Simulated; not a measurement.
# How long does CCSD(T) take for C2HAlGa?

C2HAlGa has 5 atoms, and is taken here with a charge of −1 and with spin multiplicity 3, which need not be its ground state. A run at the CCSD(T)/def2-SVPD level (110 basis functions) finished in 53 s, on 2 threads of an Intel Xeon at 2.5 GHz (Skylake/Cascade Lake). Every run below took under a minute.

Neighbour distances: Ga–C 2.14 to 2.28 Å, Al–C 1.92 Å, C–C 1.28 Å, Al–H 1.62 Å. Single points, run with an electronic-structure code. Settings: unrestricted. Each run used 2 threads of an Intel Xeon at 2.5 GHz (Skylake/Cascade Lake).
- PBE0 (def2-TZVPD, 180 functions; also forces): 17 s; energy −2243.59521 hartree
- MP2 (def2-TZVPPD, 193 functions; 16 frozen orbitals): 29 s; energy −2242.01218 hartree, correlation energy −0.56434 hartree
- CCSD(T) (def2-SVPD, 110 functions; 16 frozen orbitals): 53 s; energy −2241.57758 hartree, correlation energy −0.54899 hartree

No ratio to PBE0/def2-TZVPD is drawn for MP2/def2-TZVPPD or CCSD(T)/def2-SVPD, since the runs differ in settings.

The CCSD(T)/def2-SVPD run was launched with `dft run input.yaml --threads 2 --pin off --max-ram 4350MiB --events-out events.jsonl --progress --plain --runs-dir runs`.

Times are wall-clock times, each measured once on a host shared with other jobs, which makes it rough. The times of the program are those of a development build of December 2026. Unless noted, its times include a search for a lower state from other starts. Results belong to these settings; their convergence is not shown here.
